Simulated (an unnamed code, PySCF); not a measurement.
# The cost of calculations on C4H10O

C4H10O (SMILES COC(C)C) has 15 atoms, and is taken here as neutral and with spin multiplicity 1. A run at the CCSD(T)/def2-TZVPP level (295 basis functions) took 14 min in the unnamed code, on 4 threads of an Arm Neoverse V2.

Neighbour distances: C–O 1.40 to 1.42 Å, C–C 1.51 to 1.52 Å, C–H 1.09 to 1.10 Å. Single points, computed with the unnamed code. Each run used 4 threads of an Arm Neoverse V2.

| Method | Basis | Energy (hartree) | Correlation energy (hartree) | HOMO–LUMO gap (eV) | Dipole (D) | Wall time | Notes |
| --- | --- | --- | --- | --- | --- | --- | --- |
| LDA | def2-TZVPP (295 functions) | −231.69695 | – | 6.14 | – | 1.9 s |  |
| BLYP-D4 | def2-TZVPP (295 functions) | −233.65840 | – | 6.12 | – | 2.3 s |  |
| B97M-V | def2-TZVPP (295 functions) | −233.73097 | – | 6.84 | – | 10 s |  |
| r²SCAN-D4 | def2-TZVPP (295 functions) | −233.61226 | – | 7.24 | 1.13 | 5.0 s | also forces |
| HSE06-D4 | def2-TZVPP (295 functions) | −233.46438 | – | 7.81 | – | 3.1 s |  |
| PBE0-D4 | def2-TZVPP (295 functions) | −233.47870 | – | 8.58 | – | 3.0 s |  |
| ωB97X-V | def2-TZVPP (295 functions) | −233.68138 | – | 12.91 | – | 8.0 s |  |
| PBE-QIDH | def2-TZVPP (295 functions) | −233.44134 | – | – | – | 6.0 s | 5 frozen orbitals |
| MP2 | def2-QZVPP (585 functions) | −233.25739 | −1.00941 | – | – | 37 s | 5 frozen orbitals |
| RPA@PBE | def2-TZVPP (295 functions) | −233.75432 | −1.56905 | – | – | 7.0 s | 5 frozen orbitals |
| CCSD(T) | def2-TZVPP (295 functions) | −233.27065 | −1.03390 | – | – | 14 min | 5 frozen orbitals |

On like hardware and at like settings, PBE-QIDH/def2-TZVPP took about 3.1 times as long as LDA/def2-TZVPP, RPA@PBE/def2-TZVPP about 3.6 times and CCSD(T)/def2-TZVPP about 440 times. No ratio to LDA/def2-TZVPP is drawn for r²SCAN-D4/def2-TZVPP or MP2/def2-QZVPP, since the runs differ in settings.

Another geometry was used too. Neighbour distances: C–O 1.39 to 1.41 Å, C–C 1.51 to 1.52 Å, C–H 1.10 to 1.11 Å. NMR calculations, run with PySCF 2.14.0 (with in-house routines). Settings: pcSseg-1 (135 functions); density fitting. Each run used 1 thread of an Arm Neoverse V1.

| Method | Mean C shielding (ppm) | Mean H shielding (ppm) | HOMO–LUMO gap (eV) |
| --- | --- | --- | --- |
| PBE | 134.9 | 29.22 | 6.32 |
| B3LYP | 134.4 | 29.43 | 8.18 |

The CCSD(T)/def2-TZVPP run was launched with `dft run in.yaml --threads 4 --pin off --events-out ev --progress --plain --max-ram 10444MiB`.

Times are wall-clock times, each measured once on a host shared with other jobs, which makes it rough. The unnamed code was a development build of December 2026, and later builds may differ in speed. Unless noted, its times include a search for a lower state from other starts. The results hold for the settings shown, and need not be converged.
